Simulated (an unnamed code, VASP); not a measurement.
# How long does HSE06 take for Cd4Ga4Sb4S4?

The system is an interface cell of composition Cd4Ga4Sb4S4. A run at the HSE06 level (16 atoms, 4×4×1 k mesh) finished in 2.1 min in the unnamed code, on 4 threads of an Intel Xeon 6975P-C (Granite Rapids).

Cell: 16 atoms, edges of 4.394, 6.214 and 16.861 Å, angles of 90°. Single points with fields on a grid, run with the unnamed code. Settings: no spin polarisation. Each run used 4 threads of an Intel Xeon 6975P-C (Granite Rapids).

| Method | Basis | k mesh | Gap (eV) | Largest force (eV/Å) | Wall time | Notes |
| --- | --- | --- | --- | --- | --- | --- |
| r²SCAN | PAW (an earlier set), 500 eV | 6×4×2 | 0.03 | 0.084 | 48 s | also forces |
| HSE06 | PAW (an earlier set), 420 eV | 4×4×1 | 0.33 | – | 2.1 min |  |

No ratio is drawn from the two times, since the runs differ in settings.

The cell is the same as above. Single points with forces and stress, computed with VASP 6.6.1. Settings: a 6×4×2 k mesh; no spin polarisation.

| Method | Basis | Gap (eV) | Largest force (eV/Å) | Hardware | Notes |
| --- | --- | --- | --- | --- | --- |
| PBE | PAW (Cd, Ga_d, S, Sb), 400 eV | none | 0.024 | 1 MPI rank, Intel Xeon | also fields on a grid |
| r²SCAN | PAW (Cd, Ga_d, S, Sb), 440 eV | 0.02 | 0.096 | 1 MPI rank, AMD EPYC (Zen 5) |  |

The HSE06 run was launched with `dft run input.yaml --threads 4 --pin off --max-ram 10240MiB --backend cpu --events-out ev --progress --plain --runs-dir out`.

Times are wall-clock times, each measured once on a shared host, where other jobs can slow it. The unnamed code was a development build of December 2026, and later builds may differ in speed. Gaps lie between the cell's highest filled and lowest empty level on the k mesh. The results hold for the settings shown, and need not be converged.
